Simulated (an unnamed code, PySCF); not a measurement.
# C3H4Cl: results and run times by method

C3H4Cl (SMILES [CH-]=CCCl) has 8 atoms, and is taken here with a charge of −1 and with spin multiplicity 1.

Neighbour distances: C–Cl 2.03 Å, C–C 1.36 to 1.42 Å, C–H 1.08 to 1.13 Å. Single points, run with the unnamed code. Hardware for each run: 2 threads of an Intel Xeon at 2.5 GHz (Skylake/Cascade Lake).
- r²SCAN-D4 (def2-SVPD, 119 functions; no search from other starts): 3.6 s; energy −576.53827 hartree
- HF (STO-3G, 28 functions): 0.44 s; energy −568.85449 hartree

No ratio is drawn from the two times, since the runs differ in settings.

Another geometry was used too. Neighbour distances: C–Cl 1.94 Å, C–C 1.36 to 1.47 Å, C–H 1.10 to 1.12 Å. Single point, run with PySCF 2.14.0 (with in-house routines). Settings: ma-def2-TZVP (170 functions); density fitting; continuum solvent, chloroform; ωB97X-D3(BJ). Result: energy −577.05514 hartree, HOMO–LUMO gap 8.49 eV.

The r²SCAN-D4/def2-SVPD run was launched with `dft run input.yaml --threads 2 --pin off --max-ram 4350MiB --events-out events.jsonl --progress --plain --runs-dir runs`.

Each time is the wall time of a single run on a shared host, where other jobs can slow it. The unnamed code was a development build of December 2026, and later builds may differ in speed. Unless noted, its times include a search for a lower state from other starts. The results hold for the settings shown, and need not be converged.
